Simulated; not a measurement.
# C3H11BrSi2 at 3 levels of theory: results, times and hardware

C3H11BrSi2 (SMILES CC[SiH](C)[SiH2]Br) has 17 atoms, and is taken here as neutral and with spin multiplicity 1. A run at the CCSD(T)/def2-SVP level (165 basis functions) finished in 50 s, on 4 threads of an Arm Neoverse V1. Every run below took under a minute.

Neighbour distances include: Si–Br 2.25 Å, Si–Si 2.35 Å, Si–C 1.88 to 1.89 Å, C–C 1.53 Å. Single points, run with an electronic-structure code. Each one ran with 4 threads of an Arm Neoverse V1.

| Method | Basis | Energy (hartree) | Correlation energy (hartree) | Wall time | Notes |
| --- | --- | --- | --- | --- | --- |
| MP2 | def2-TZVPP (379 functions) | −3271.48125 | −1.05860 | 14 s | 22 frozen orbitals |
| CCSD(T) | def2-SVP (165 functions) | −3270.74331 | −0.97127 | 50 s | 22 frozen orbitals |

No ratio is drawn from the two times, since the runs differ in settings.

Another geometry was used too. Neighbour distances include: Si–Br 2.24 Å, Si–Si 2.32 Å, Si–C 1.90 to 1.91 Å, C–C 1.52 Å. Single point, run with an electronic-structure code. Settings: def2-SVP (165 functions); no search from other starts. r²SCAN-D4 took 2.5 s on 4 threads of an Arm Neoverse V1. Result: energy −3273.42296 hartree.

The CCSD(T)/def2-SVP run was launched with `dft run input.yaml --threads 4 --pin off --max-ram 7830MiB --events-out events.jsonl --progress --plain --runs-dir runs`.

Times are wall-clock times, each measured once on a shared host, where other jobs can slow it. The times of the program are those of a development build of December 2026. Unless noted, its times include a search for a lower state from other starts. Results belong to these settings; their convergence is not shown here.
